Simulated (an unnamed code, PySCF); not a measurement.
# C3H7P at 3 levels of theory: results, times and hardware

C3H7P (SMILES C=C(C)P) has 11 atoms, and is taken here as neutral and with spin multiplicity 1.

Neighbour distances: C–P 1.83 Å, C–C 1.33 to 1.50 Å, P–H 1.39 to 1.40 Å, C–H 1.08 to 1.09 Å. Single points, run with the unnamed code. Each run used 2 threads of an Intel Xeon at 2.7 GHz.

| Method | Basis | Energy (hartree) | Wall time | Notes |
| --- | --- | --- | --- | --- |
| r²SCAN-D4 | def2-SVP (95 functions) | −459.55188 | 2.1 s | no search from other starts |
| HF | STO-3G (31 functions) | −453.16052 | 0.22 s |  |

No ratio is drawn from the two times, since the runs differ in settings.

Another geometry was used too. Neighbour distances: C–P 1.76 Å, C–C 1.37 to 1.50 Å, P–H 1.41 Å, C–H 1.09 to 1.10 Å. Single point, run with PySCF 2.14.0 (with in-house routines). Settings: ma-def2-TZVP (188 functions); density fitting; ωB97X-D3(BJ). Result: energy −459.96922 hartree, HOMO–LUMO gap 8.99 eV, dipole 1.24 D.

The r²SCAN-D4/def2-SVP run was launched with `dft run input.yaml --threads 2 --pin off --max-ram 4350MiB --events-out events.jsonl --progress --plain --runs-dir runs`.

Each time is the wall time of a single run on a host shared with other jobs, which makes it rough. The unnamed code was a development build of December 2026, and later builds may differ in speed. Unless noted, its times include a search for a lower state from other starts. The results hold for the settings shown, and need not be converged.
